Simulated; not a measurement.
# C7H14: results and run times by method

C7H14 has 21 atoms, and is taken here with a charge of +1 and with spin multiplicity 2. A run at the CCSD(T)/def2-TZVPP level (413 basis functions) took 5.8 min, on one NVIDIA H100 GPU and 2 threads of an AMD EPYC 7R13 (Zen 3). Every run below took under ten minutes.

Neighbour distances: C–C 1.52 to 1.54 Å, C–H 1.09 to 1.10 Å. Single points, run with an electronic-structure code. Settings: unrestricted. Each one ran with one NVIDIA H100 GPU and 2 threads of an AMD EPYC 7R13 (Zen 3).

| Method | Basis | Energy (hartree) | Correlation energy (hartree) | Wall time | Notes |
| --- | --- | --- | --- | --- | --- |
| PBE-D4 | def2-TZVPP (413 functions) | −274.54217 | – | 14 s |  |
| r²SCAN-D4 | def2-TZVPP (413 functions) | −274.74547 | – | 12 s |  |
| B3LYP-D4 | def2-TZVPP (413 functions) | −274.94081 | – | 11 s |  |
| PBE0-D4 | def2-TZVPP (413 functions) | −274.57875 | – | 9.0 s |  |
| ωB97M-V | def2-TZVPP (413 functions) | −274.73800 | – | 16 s |  |
| B2PLYP | def2-TZVPP (413 functions) | −274.62609 | – | 11 s | 7 frozen orbitals |
| MP2 | def2-QZVPP (819 functions) | −274.23277 | −1.25720 | 55 s | 7 frozen orbitals |
| CCSD(T) | def2-TZVPP (413 functions) | −274.27754 | −1.31483 | 5.8 min | 7 frozen orbitals |

No ratio to PBE-D4/def2-TZVPP is drawn for the higher levels, because of different settings or searches for a lower state.

The CCSD(T)/def2-TZVPP run was launched with `dft run in.yaml --threads 2 --pin off --events-out ev --progress --plain --max-ram 32768MiB --backend cuda --devices 0, --max-vram 18GiB`.

Times are wall-clock times, each measured once on a host shared with other jobs, which makes it rough. Other jobs may have used the GPU too. The times of the program are those of a development build of December 2026. Unless noted, its times include a search for a lower state from other starts. The results hold for the settings shown, and need not be converged.
